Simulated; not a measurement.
The cost of calculations on C14H6F24

C14H6F24 has 44 atoms, and is taken here with a charge of −1 and with spin multiplicity 2. A run at the PBE0-D4/def2-SVP level (562 basis functions) took 10 s, on one NVIDIA H100 GPU and 2 threads of an AMD EPYC 7R13 (Zen 3), building on an earlier run. Every run below took under a minute.

Neighbour distances: C–F 1.35 to 1.41 Å, C–C 1.48 to 1.58 Å, C–H 1.10 to 1.12 Å. No bond of normal length joins C14H6F23 and F, which come within 1.79 Å. Single points, computed with an electronic-structure code. Settings: def2-SVP (562 functions); unrestricted; no search from other starts; density fitting; started from an earlier run. Each one ran with one NVIDIA H100 GPU and 2 threads of an AMD EPYC 7R13 (Zen 3).

Method   Energy (hartree)  Wall time
PBE-D4   −2928.25967       6.5 s
PBE0-D4  −2928.24915       10 s

No ratio is drawn from the two times, because of a start from an earlier run. The highest filled level lies above zero in at least one run, where the extra charge is then held only by the finite basis.

The PBE0-D4 run was launched with:
    dft run in.yaml --threads 2 --pin off --events-out ev --progress --plain --max-ram 32768MiB --backend cuda --devices 0, --max-vram 18GiB

Times are wall-clock times, each measured once on a shared host, where other jobs can slow it. Other jobs may have used the GPU too. The times of the program are those of a development build of December 2026. Results belong to these settings; their convergence is not shown here.
